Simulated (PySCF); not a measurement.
# How long does CAM-B3LYP take for C5H5FN?

C5H5FN (SMILES N#C[C-](F)C1CC1) has 12 atoms, and is taken here with a charge of −1 and with spin multiplicity 1. An NMR calculation at the CAM-B3LYP/aug-cc-pVDZ level (206 basis functions) took 29 s in PySCF, on 1 thread of an Arm Neoverse V2. Every run below took under a minute.

Neighbour distances: C–F 1.45 Å, C–N 1.17 Å, C–C 1.36 to 1.52 Å, C–H 1.08 to 1.09 Å. NMR calculations, run with PySCF 2.14.0 (with in-house routines). Settings: density fitting. Each one ran with 1 thread of an Arm Neoverse V2.

| Method | Basis | Mean C shielding (ppm) | Mean H shielding (ppm) | HOMO–LUMO gap (eV) | Wall time | Notes |
| --- | --- | --- | --- | --- | --- | --- |
| CAM-B3LYP | aug-cc-pVDZ (206 functions) | 135.8 | 31.28 | 3.82 | 29 s | also field gradients and a triplet excitation |
| PBE0 | 3-21G (73 functions) | 154.0 | 32.71 | 4.93 | 3.6 s |  |

No ratio is drawn from the two times, since the runs differ in settings.

Each time is the wall time of a single run on a shared host, where other jobs can slow it. The results hold for the settings shown, and need not be converged.
